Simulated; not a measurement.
# Ga20As20NH3: results and run times by method

The system is a slab of composition Ga20As20NH3. A run at the HSE06-D3(BJ) level (44 atoms, 3×2×1 k mesh) took 2.2 min, on one NVIDIA H100 GPU and 2 threads of an AMD EPYC 7R13 (Zen 3). Every run below took under five minutes.

Cell: 44 atoms, edges of 7.995, 11.306 and 23.495 Å, angles of 90°. Single points, run with an electronic-structure code. Settings: a 3×2×1 k mesh; no spin polarisation. Each one ran with one NVIDIA H100 GPU and 2 threads of an AMD EPYC 7R13 (Zen 3).
- PBE (plane waves to 420 eV with PAW; also forces): 28 s; gap 0.27 eV, largest force 1.460 eV/Å
- PBEsol (plane waves to 420 eV with PAW; also forces): 17 s; gap 0.23 eV, largest force 1.469 eV/Å
- r²SCAN (plane waves to 500 eV with PAW; also forces): 33 s; gap 0.50 eV, largest force 1.582 eV/Å
- HSE06-D3(BJ) (plane waves to 420 eV with PAW): 2.2 min; gap 0.88 eV

No ratio to PBE is drawn for r²SCAN or HSE06-D3(BJ), since the runs differ in settings. From PBE to HSE06-D3(BJ) the gap goes from 0.27 to 0.88 eV. The forces show that the atoms are well away from equilibrium.

Each time is the wall time of a single run on a shared host, where other jobs can slow it. Other jobs may have used the GPU too. The times of the program are those of a development build of December 2026. Gaps lie between the cell's highest filled and lowest empty level on the k mesh. The results hold for the settings shown, and need not be converged.
